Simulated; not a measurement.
# C2H5AlF at 3 levels of theory: results, times and hardware

C2H5AlF (SMILES C[CH2][Al+][F]) has 9 atoms, and is taken here with a charge of +1 and with spin multiplicity 1. A run at the CCSD(T)/def2-TZVP level (160 basis functions) finished in 35 s, on 2 threads of an Intel Xeon at 2.5 GHz (Skylake/Cascade Lake). Every run below took under a minute.

Neighbour distances: Al–F 1.63 Å, Al–C 1.94 Å, C–C 1.54 Å, C–H 1.10 to 1.11 Å. Single points, run with an electronic-structure code. Hardware for each run: 2 threads of an Intel Xeon at 2.5 GHz (Skylake/Cascade Lake).
- PBE0 (def2-TZVPD, 202 functions; also forces): 9.9 s; energy −421.04393 hartree, HOMO–LUMO gap 6.57 eV
- CCSD(T) (def2-TZVP, 160 functions; 8 frozen orbitals): 35 s; energy −420.57965 hartree, correlation energy −0.69550 hartree

No ratio is drawn from the two times, since the runs differ in settings.

Another geometry was used too. Neighbour distances: Al–F 1.62 Å, Al–C 2.00 Å, C–C 1.53 Å, C–H 1.09 to 1.10 Å. Single point, computed with an electronic-structure code. Settings: def2-SVP (85 functions); no search from other starts. r²SCAN-D4 took 2.6 s on 2 threads of an Intel Xeon at 2.5 GHz (Skylake/Cascade Lake). Result: energy −420.93064 hartree.

The CCSD(T)/def2-TZVP run was launched with `dft run input.yaml --threads 2 --pin off --max-ram 4350MiB --events-out events.jsonl --progress --plain --runs-dir runs`.

Each time is the wall time of a single run on a shared host, where other jobs can slow it. The times of the program are those of a development build of December 2026. Unless noted, its times include a search for a lower state from other starts. The results hold for the settings shown, and need not be converged.
